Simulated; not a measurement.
C3H5Ge: results and run times by method

C3H5Ge has 9 atoms, and is taken here with a charge of −1 and with spin multiplicity 1. A run at the r²SCAN-D4/def2-SVPD level (138 basis functions) finished in 4.5 s, on 2 threads of an Intel Xeon at 2.5 GHz (Skylake/Cascade Lake).

Neighbour distances: Ge–C 1.93 Å, C–C 1.34 to 1.50 Å, C–H 1.10 to 1.15 Å. No bond of normal length joins C3H4Ge and H, which come within 1.99 Å. Single points, run with an electronic-structure code. Each one ran with 2 threads of an Intel Xeon at 2.5 GHz (Skylake/Cascade Lake).

Method     Basis                      Energy (hartree)  Wall time  Notes
r²SCAN-D4  def2-SVPD (138 functions)  −2193.81510       4.5 s      no search from other starts
HF         STO-3G (38 functions)      −2166.49423       0.77 s

No cost ratio is given, since the runs differ in settings.

The r²SCAN-D4/def2-SVPD run was launched with:
    dft run input.yaml --threads 2 --pin off --max-ram 4350MiB --events-out events.jsonl --progress --plain --runs-dir runs

Times are wall-clock times, each measured once on a host shared with other jobs, which makes it rough. The program was a development build of December 2026, and later builds may differ in speed. Unless noted, its times include a search for a lower state from other starts. Results belong to these settings; their convergence is not shown here.
